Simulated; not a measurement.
# Timings for Na3Re2Te2: PBE and r²SCAN

The system is a crystal of composition Na3Re2Te2. A run at the r²SCAN level (7 atoms, 8×8×6 k mesh) finished in 2.1 min, on 1 thread of an Arm Neoverse V1.

Cell: 7 atoms, space group C2/m, edges of 5.559, 5.559 and 6.946 Å, angles of 100.2°, 100.2° and 49.8°, 22.97 Å³ per atom. Single points with forces and stress, run with an electronic-structure code. Settings: an 8×8×6 k mesh; no spin polarisation. Hardware for each run: 1 thread of an Arm Neoverse V1.

| Method | Basis | Gap (eV) | Pressure (GPa) | Largest force (eV/Å) | Wall time | Notes |
| --- | --- | --- | --- | --- | --- | --- |
| PBE | PAW, 420 eV | none | 0.0 | 0.006 | 4.8 min | also bands on a path, DOS, Bader charges, populations and fields on a grid |
| r²SCAN | PAW, 500 eV | none | −1.8 | 0.318 | 2.1 min |  |

No ratio is drawn from the two times, since the runs differ in settings.

The r²SCAN run was launched with `dft run input.yaml --threads 1 --pin off --max-ram 2560MiB --backend cpu --events-out ev --progress --plain --runs-dir out`.

Each time is the wall time of a single run on a host shared with other jobs, which makes it rough. The program was a development build of December 2026, and later builds may differ in speed. The results hold for the settings shown, and need not be converged.
